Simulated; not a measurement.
# C6H5BrO at 2 levels of theory: results, times and hardware

C6H5BrO (SMILES O=C1C=C(Br)C=CC1) has 13 atoms, and is taken here as neutral and with spin multiplicity 1. A run at the r²SCAN-D4/def2-SVP level (155 basis functions) needed 2.4 s, on 4 threads of an Arm Neoverse V1. Every run below took under ten seconds.

Neighbour distances: C–Br 1.90 Å, C–O 1.21 Å, C–C 1.34 to 1.52 Å, C–H 1.08 to 1.10 Å. Single points, run with an electronic-structure code. Hardware for each run: 4 threads of an Arm Neoverse V1.
- r²SCAN-D4 (def2-SVP, 155 functions; no search from other starts): 2.4 s; energy −2880.28311 hartree
- HF (STO-3G, 58 functions): 0.30 s; energy −2845.78848 hartree

No cost ratio is given, since the runs differ in settings.

The r²SCAN-D4/def2-SVP run was launched with `dft run input.yaml --threads 4 --pin off --max-ram 7830MiB --events-out events.jsonl --progress --plain --runs-dir runs`.

Each time is the wall time of a single run on a host shared with other jobs, which makes it rough. The program was a development build of December 2026, and later builds may differ in speed. Unless noted, its times include a search for a lower state from other starts. The results hold for the settings shown, and need not be converged.
